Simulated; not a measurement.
How long does r²SCAN take for Si3H3Br?

Si3H3Br (SMILES Br[Si]1=[SiH][SiH2]1) has 7 atoms, and is taken here as neutral and with spin multiplicity 1. A run at the r²SCAN-D4/def2-SVP level (101 basis functions) needed 7.8 s, on 1 thread of an AMD EPYC (Zen 3). Every run below took under ten seconds.

Neighbour distances: Si–Br 2.43 Å, Si–Si 2.29 to 2.48 Å, Si–H 1.47 to 1.49 Å. Single points, run with an electronic-structure code. Each one ran with 1 thread of an AMD EPYC (Zen 3).

Method     Basis                     Energy (hartree)  HOMO–LUMO gap (eV)  Wall time  Notes
r²SCAN-D4  def2-SVP (101 functions)  −3443.70041       0.92                7.8 s      no search from other starts
HF         STO-3G (48 functions)     −3403.10346       –                   1.7 s

No cost ratio is given, since the runs differ in settings.

The r²SCAN-D4/def2-SVP run was launched with:
    dft run input.yaml --threads 1 --pin off --max-ram 2610MiB --events-out events.jsonl --progress --plain --runs-dir runs

Each time is the wall time of a single run on a host shared with other jobs, which makes it rough. The program was a development build of December 2026, and later builds may differ in speed. Unless noted, its times include a search for a lower state from other starts. The results hold for the settings shown, and need not be converged.
